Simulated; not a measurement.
# How long does r²SCAN take for C2HBSe?

C2HBSe (SMILES [CH+]=[B-]=C=[Se]) has 5 atoms, and is taken here as neutral and with spin multiplicity 1. A run at the r²SCAN-D4/def2-SVP level (79 basis functions) needed 3.6 s, on 1 thread of an Intel Xeon at 2.5 GHz (Skylake/Cascade Lake).

Neighbour distances: C–Se 1.68 Å, B–C 1.35 to 1.42 Å, C–H 1.06 Å. Single points, run with an electronic-structure code. Each one ran with 1 thread of an Intel Xeon at 2.5 GHz (Skylake/Cascade Lake).

| Method | Basis | Energy (hartree) | Wall time | Notes |
| --- | --- | --- | --- | --- |
| r²SCAN-D4 | def2-SVP (79 functions) | −2502.64462 | 3.6 s | no search from other starts |
| HF | STO-3G (34 functions) | −2473.09091 | 9.9 s |  |

No cost ratio is given, since the runs differ in settings. A busy host probably lengthened the run of HF/STO-3G.

The r²SCAN-D4/def2-SVP run was launched with `dft run input.yaml --threads 1 --pin off --max-ram 2610MiB --events-out events.jsonl --progress --plain --runs-dir runs`.

Each time is the wall time of a single run on a shared host, where other jobs can slow it. The times of the program are those of a development build of December 2026. Unless noted, its times include a search for a lower state from other starts. Results belong to these settings; their convergence is not shown here.
